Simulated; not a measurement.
# The cost of calculations on Al4Sn3

The system is a crystal of composition Al4Sn3. A run at the r²SCAN level (7 atoms, 6×6×8 k mesh) needed 38 s, on 1 thread of an Arm Neoverse V2.

Cell: 7 atoms, space group Cmmm, edges of 6.854, 6.854 and 3.925 Å, angles of 90°, 90° and 119.4°, 22.96 Å³ per atom. Single points with forces and stress, run with an electronic-structure code. Settings: a 6×6×8 k mesh; no spin polarisation. Each run used 1 thread of an Arm Neoverse V2.

| Method | Basis | Gap (eV) | Pressure (GPa) | Largest force (eV/Å) | Wall time | Notes |
| --- | --- | --- | --- | --- | --- | --- |
| PBE | PAW, 420 eV | none | 0.0 | 0.000 | 2.2 min | also bands on a path, DOS, Bader charges and populations |
| r²SCAN | PAW, 500 eV | none | −1.5 | 0.022 | 38 s |  |

No cost ratio is given, since the runs differ in settings.

The r²SCAN run was launched with `dft run input.yaml --threads 1 --pin off --max-ram 2560MiB --backend cpu --events-out ev --progress --plain --runs-dir out`.

Each time is the wall time of a single run on a host shared with other jobs, which makes it rough. The program was a development build of December 2026, and later builds may differ in speed. Results belong to these settings; their convergence is not shown here.
